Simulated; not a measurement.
# What PBE and full CI cost for InH2

InH2 has 3 atoms, and is taken here with a charge of −1 and with spin multiplicity 1. A run at the full CI/def2-SVPD level (48 basis functions) took 21 s, on one NVIDIA H100 GPU and 2 threads of an AMD EPYC 7R13 (Zen 3). Every run below took under a minute.

Neighbour distances: In–H 1.89 Å. No bond of normal length joins InH and H, which come within 3.54 Å. The geometry need not be a minimum. Single points, computed with an electronic-structure code. Settings: core potential.

| Method | Basis | Energy (hartree) | Correlation energy (hartree) | Wall time | Hardware | Notes |
| --- | --- | --- | --- | --- | --- | --- |
| PBE | def2-TZVPD (74 functions) | −191.27077 | – | 3.0 s | 1 thread, AMD EPYC 7R13 (Zen 3) | unrestricted |
| r²SCAN | def2-TZVPD (74 functions) | −191.33589 | – | 12 s | 1 thread, AMD EPYC 7R13 (Zen 3) | unrestricted |
| HF | def2-TZVPD (74 functions) | −190.28713 | – | 2.5 s | 1 thread, AMD EPYC 7R13 (Zen 3) | unrestricted |
| B3LYP | def2-TZVPD (74 functions) | −191.35163 | – | 4.1 s | 1 thread, AMD EPYC 7R13 (Zen 3) | unrestricted |
| HSE06 | def2-TZVPD (74 functions) | −191.26122 | – | 4.3 s | 1 thread, AMD EPYC 7R13 (Zen 3) | unrestricted |
| PBE0 | def2-TZVPD (74 functions) | −191.26283 | – | 2.5 s | 1 thread, AMD EPYC 7R13 (Zen 3) | unrestricted |
| B2PLYP | def2-TZVPD (74 functions) | −190.97732 | – | 7.5 s | 1 thread, AMD EPYC 7R13 (Zen 3) | 9 frozen orbitals; unrestricted |
| RPA@PBE | def2-TZVPD (74 functions) | −190.46492 | −0.20746 | 7.0 s | 1 thread, AMD EPYC 7R13 (Zen 3) | 9 frozen orbitals; unrestricted |
| MRCISD+Q(2,2) | def2-TZVPD (74 functions) | −190.39913 | – | 2.0 s | 1 × NVIDIA H100 + 2 threads, AMD EPYC 7R13 (Zen 3) | frozen core |
| CCSD(T) | def2-TZVPD (74 functions) | −190.39700 | −0.11166 | 1.1 s | 1 thread, AMD EPYC 7R13 (Zen 3) | 9 frozen orbitals |
| CCSDT(Q) | def2-TZVPD (74 functions) | −190.39802 | −0.11267 | 13 s | 1 thread, AMD EPYC 7R13 (Zen 3) | 9 frozen orbitals |
| CCSDTQ | def2-TZVPD (74 functions) | −190.39803 | −0.11269 | 12 s | 1 × NVIDIA H100 + 2 threads, AMD EPYC 7R13 (Zen 3) | 9 frozen orbitals |
| full CI | def2-SVPD (48 functions) | −190.38281 | – | 21 s | 1 × NVIDIA H100 + 2 threads, AMD EPYC 7R13 (Zen 3) | 9 frozen orbitals |

On like hardware and at like settings, CCSDT(Q)/def2-TZVPD took about 11 times as long as CCSD(T)/def2-TZVPD. No ratio to CCSD(T)/def2-TZVPD is drawn for CCSDTQ/def2-TZVPD or full CI/def2-SVPD, since the runs differ in hardware or settings. The highest filled level lies above zero in at least one run, where the extra charge is then held only by the finite basis. ⟨S²⟩ of the unrestricted determinant reaches 0.42, against 0.00 for a pure spin state. CCSDTQ/def2-TZVPD lies 1.03 millihartree below CCSD(T)/def2-TZVPD. The T1 diagnostic reaches 0.047, so coupled cluster is less dependable here than usual.

The full CI/def2-SVPD run was launched with `dft run in.yaml --threads 2 --pin off --events-out ev --progress --plain --max-ram 24576MiB --backend cuda --devices 0, --max-vram 18GiB`.

Times are wall-clock times, each measured once on a host shared with other jobs, which makes it rough. Other jobs may have used the GPU too. The program was a development build of December 2026, and later builds may differ in speed. Unless noted, its times include a search for a lower state from other starts. Results belong to these settings; their convergence is not shown here.
